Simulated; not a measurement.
# Timings for CCuO: PBE, MP2 and more

CCuO has 3 atoms, and is taken here with a charge of +1 and with spin multiplicity 1. A run at the MP2/def2-QZVPPD level (229 basis functions) finished in 3.9 s, on 2 threads of an Intel Xeon 6975P-C (Granite Rapids). Every run below took under ten seconds.

Neighbour distances: Cu–C 1.92 Å, C–O 1.12 Å. Single points, computed with an electronic-structure code. Settings: def2-SVP (59 functions).

| Method | Energy (hartree) | Correlation energy (hartree) | HOMO–LUMO gap (eV) | Wall time | Hardware | Notes |
| --- | --- | --- | --- | --- | --- | --- |
| LDA | −1749.58304 | – | – | 0.45 s | 1 thread, AMD EPYC 7R13 (Zen 3) |  |
| PBE | −1752.87529 | – | 3.67 | 0.84 s | 1 thread, AMD EPYC 7R13 (Zen 3) |  |
| r²SCAN | −1753.17054 | – | – | 1.8 s | 1 thread, AMD EPYC 7R13 (Zen 3) | also forces |
| HF | −1751.12378 | – | – | 1.2 s | 1 thread, AMD EPYC 7R13 (Zen 3) | unrestricted |
| B3LYP | −1753.29249 | – | – | 1.2 s | 1 thread, AMD EPYC 7R13 (Zen 3) |  |
| PBE0 | −1752.87849 | – | 6.75 | 1.2 s | 1 thread, AMD EPYC 7R13 (Zen 3) | also forces |
| ωB97M-V | −1753.13821 | – | 10.97 | 4.5 s | 1 thread, AMD EPYC 7R13 (Zen 3) | also forces |
| B2PLYP | −1752.82518 | – | – | 1.9 s | 1 thread, AMD EPYC 7R13 (Zen 3) | 11 frozen orbitals |
| RPA@PBE | −1751.86972 | −0.79241 | – | 2.1 s | 1 thread, AMD EPYC 7R13 (Zen 3) | 11 frozen orbitals |
| CCSD(T) | −1751.70218 | −0.57839 | – | 3.5 s | 1 thread, AMD EPYC 7R13 (Zen 3) | 11 frozen orbitals; also forces |
| CCSDT(Q) | −1751.70138 | −0.57759 | – | 5.5 s | 1 × NVIDIA H100 + 2 threads, AMD EPYC 7R13 (Zen 3) | 11 frozen orbitals |

At the same numerical settings on the same kind of machine, ωB97M-V took about 2.5 times as long as r²SCAN, and CCSD(T) about 2.0 times. No ratio to r²SCAN is drawn for some of the others, since the runs differ in hardware or settings. CCSDT(Q) lies 0.80 millihartree above CCSD(T).

Another geometry was used too. Neighbour distances: Cu–C 1.90 Å, C–O 1.11 Å. Single points, computed with an electronic-structure code. Hardware for each run: 2 threads of an Intel Xeon 6975P-C (Granite Rapids).

| Method | Basis | Energy (hartree) | Correlation energy (hartree) | Wall time | Notes |
| --- | --- | --- | --- | --- | --- |
| PBE-D4 | def2-TZVPPD (144 functions) | −1753.25670 | – | 0.80 s |  |
| MP2 | def2-QZVPPD (229 functions) | −1752.42947 | −0.89348 | 3.9 s | 11 frozen orbitals |

No ratio is drawn from the two times, since the runs differ in settings.

The MP2/def2-QZVPPD run was launched with `dft run in.yaml --threads 2 --pin off --events-out ev --progress --plain --max-ram 5222MiB`.

Times are wall-clock times, each measured once on a shared host, where other jobs can slow it. Other jobs may have used the GPU too. The program was a development build of December 2026, and later builds may differ in speed. Unless noted, its times include a search for a lower state from other starts. Results belong to these settings; their convergence is not shown here.
